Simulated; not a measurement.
# What r²SCANh and B3LYP cost for AlSiH4OCl2F

AlSiH4OCl2F has 10 atoms, and is taken here as neutral and with spin multiplicity 1. A geometry optimisation at the B3LYP-D4/def2-SVP level (120 basis functions) took 71 s, on 4 threads of an Arm Neoverse V2.

Neighbour distances at the start include: Al–Cl 2.16 Å, Si–O 1.71 Å, Al–O 1.79 Å, Si–H 1.50 Å. No bond of normal length joins AlSiH3OCl2 and HF, which come within 2.27 Å. Geometry optimisation, computed with an electronic-structure code. Settings: 6-31G (78 functions); unrestricted. r²SCANh-D4 took 2.7 min on 2 threads of an AMD EPYC 7B13 (Zen 3). Result: energy −1629.67081 hartree, dipole 7.77 D.

Neighbour distances at the start include: Al–Cl 2.08 Å, Si–O 1.67 Å, Al–O 1.75 Å, Si–H 1.49 to 1.50 Å. No bond of normal length joins AlSiH3OCl2 and HF, which come within 2.21 Å. Geometry optimisation, run with an electronic-structure code. Settings: def2-SVP (120 functions). B3LYP-D4 took 71 s on 4 threads of an Arm Neoverse V2. Result: energy −1629.57261 hartree, dipole 5.94 D.

The B3LYP-D4/def2-SVP run was launched with `dft run input.yaml --threads 4 --pin off --max-ram 5120MiB --backend cpu --events-out ev --progress --plain --runs-dir out`.

Each time is the wall time of a single run on a host shared with other jobs, which makes it rough. The times of the program are those of a development build of December 2026. Unless noted, its times include a search for a lower state from other starts. The results hold for the settings shown, and need not be converged.
